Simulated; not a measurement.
# The cost of calculations on InH2OCl

InH2OCl has 5 atoms, and is taken here as neutral and with spin multiplicity 1. A run at the CCSD(T)/def2-TZVPP level (151 basis functions) finished in 35 s, on 2 threads of an Arm Neoverse V2. Every run below took under a minute.

Neighbour distances: In–Cl 2.50 Å, In–O 2.59 Å, O–H 0.96 to 0.97 Å. Single points, computed with an electronic-structure code. Settings: def2-TZVPP (151 functions); core potential. Each run used 2 threads of an Arm Neoverse V2.

| Method | Energy (hartree) | Correlation energy (hartree) | HOMO–LUMO gap (eV) | Wall time | Notes |
| --- | --- | --- | --- | --- | --- |
| PBE-D4 | −726.64889 | – | – | 1.7 s |  |
| r²SCAN-D4 | −726.91236 | – | – | 3.6 s |  |
| B3LYP-D4 | −727.00561 | – | – | 2.5 s |  |
| PBE0-D4 | −726.67958 | – | 5.42 | 2.3 s |  |
| ωB97M-V | −726.80763 | – | – | 7.0 s |  |
| CCSD(T) | −725.64333 | −0.76064 | – | 35 s | 10 frozen orbitals |

At the same numerical settings on the same kind of machine, r²SCAN-D4 took about 2.1 times as long as PBE-D4, ωB97M-V about 4.1 times and CCSD(T) about 20 times.

The CCSD(T) run was launched with `dft run in.yaml --threads 2 --pin off --events-out ev --progress --plain --max-ram 4352MiB`.

Each time is the wall time of a single run on a host shared with other jobs, which makes it rough. The times of the program are those of a development build of December 2026. Unless noted, its times include a search for a lower state from other starts. The results hold for the settings shown, and need not be converged.
